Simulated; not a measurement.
# Timings for C5H8ClFSi: HF and r²SCAN

C5H8ClFSi (SMILES C=C1C[SiH2]C(F)(Cl)C1) has 16 atoms, and is taken here as neutral and with spin multiplicity 1. A run at the r²SCAN-D4/def2-SVP level (160 basis functions) took 2.3 s, on 4 threads of an Arm Neoverse V2. Every run below took under ten seconds.

Neighbour distances include: C–Cl 1.79 Å, Si–C 1.91 to 1.94 Å, C–F 1.37 Å, C–C 1.32 to 1.52 Å. Single points, run with an electronic-structure code. Hardware for each run: 4 threads of an Arm Neoverse V2.
- r²SCAN-D4 (def2-SVP, 160 functions; no search from other starts): 2.3 s; energy −1044.18726 hartree
- HF (STO-3G, 56 functions): 0.22 s; energy −1029.91291 hartree

No ratio is drawn from the two times, since the runs differ in settings.

The r²SCAN-D4/def2-SVP run was launched with `dft run input.yaml --threads 4 --pin off --max-ram 7830MiB --events-out events.jsonl --progress --plain --runs-dir runs`.

Each time is the wall time of a single run on a shared host, where other jobs can slow it. The program was a development build of December 2026, and later builds may differ in speed. Unless noted, its times include a search for a lower state from other starts. Results belong to these settings; their convergence is not shown here.
